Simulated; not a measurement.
# How long does CCSD(T) take for CuSi2NH6O?

CuSi2NH6O (SMILES N[SiH2]O[SiH2][Cu]) has 11 atoms, and is taken here as neutral and with spin multiplicity 1. A run at the CCSD(T)/def2-SVP level (125 basis functions) took 38 s, on 2 threads of an Arm Neoverse V2.

Neighbour distances include: Cu–Si 2.11 Å, Si–O 1.66 to 1.69 Å, Si–N 1.72 Å, Si–H 1.49 to 1.50 Å. Single points, computed with an electronic-structure code. Each run used 2 threads of an Arm Neoverse V2.
- PBE0 (def2-SVPD, 173 functions; also forces): 8.7 s; energy −2352.05071 hartree, HOMO–LUMO gap 4.75 eV, dipole 2.15 D
- MP2 (def2-TZVPP, 294 functions; 17 frozen orbitals): 13 s; energy −2351.36413 hartree, correlation energy −1.57996 hartree
- CCSD(T) (def2-SVP, 125 functions; 17 frozen orbitals): 38 s; energy −2350.15881 hartree, correlation energy −0.98663 hartree

No ratio to PBE0/def2-SVPD is drawn for MP2/def2-TZVPP or CCSD(T)/def2-SVP, since the runs differ in settings.

Another geometry was used too. Neighbour distances include: Cu–Si 2.25 Å, Si–O 1.61 to 1.65 Å, Si–N 1.73 Å, Si–H 1.46 to 1.49 Å. Single point, computed with an electronic-structure code. Settings: def2-SVP (125 functions); no search from other starts. r²SCAN-D4 took 3.6 s on 2 threads of an Arm Neoverse V2. Result: energy −2352.51420 hartree, HOMO–LUMO gap 2.98 eV.

The CCSD(T)/def2-SVP run was launched with `dft run input.yaml --threads 2 --pin off --max-ram 4350MiB --events-out events.jsonl --progress --plain --runs-dir runs`.

Times are wall-clock times, each measured once on a shared host, where other jobs can slow it. The program was a development build of December 2026, and later builds may differ in speed. Unless noted, its times include a search for a lower state from other starts. The results hold for the settings shown, and need not be converged.
